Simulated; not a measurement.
# Timings for CH4AlGeIn: r²SCAN, CCSD(T) and more

CH4AlGeIn has 8 atoms, and is taken here as neutral and with spin multiplicity 1. A run at the CCSD(T)/def2-SVP level (110 basis functions) took 14 s, on 2 threads of an Arm Neoverse V1.

Neighbour distances include: In–Ge 2.77 Å, In–C 2.63 Å, Al–Ge 2.36 Å, Ge–C 2.27 Å. Single points, computed with an electronic-structure code. Settings: core potential. Each run used 2 threads of an Arm Neoverse V1.
- MP2 (def2-TZVPP, 227 functions; 19 frozen orbitals): 8.7 s; energy −2547.46358 hartree, correlation energy −0.79199 hartree
- CCSD(T) (def2-SVP, 110 functions; 19 frozen orbitals): 14 s; energy −2546.84234 hartree, correlation energy −0.56851 hartree

No ratio is drawn from the two times, since the runs differ in settings.

Another geometry was used too. Neighbour distances include: In–Ge 2.78 Å, In–C 2.63 Å, Al–Ge 2.40 Å, Ge–C 2.41 Å. Single point, run with an electronic-structure code. Settings: def2-SVP (110 functions); no search from other starts; core potential. r²SCAN-D4 took 3.3 s on 2 threads of an Arm Neoverse V1. Result: energy −2549.70258 hartree.

The CCSD(T)/def2-SVP run was launched with `dft run input.yaml --threads 2 --pin off --max-ram 4350MiB --events-out events.jsonl --progress --plain --runs-dir runs`.

Times are wall-clock times, each measured once on a host shared with other jobs, which makes it rough. The program was a development build of December 2026, and later builds may differ in speed. Unless noted, its times include a search for a lower state from other starts. The results hold for the settings shown, and need not be converged.
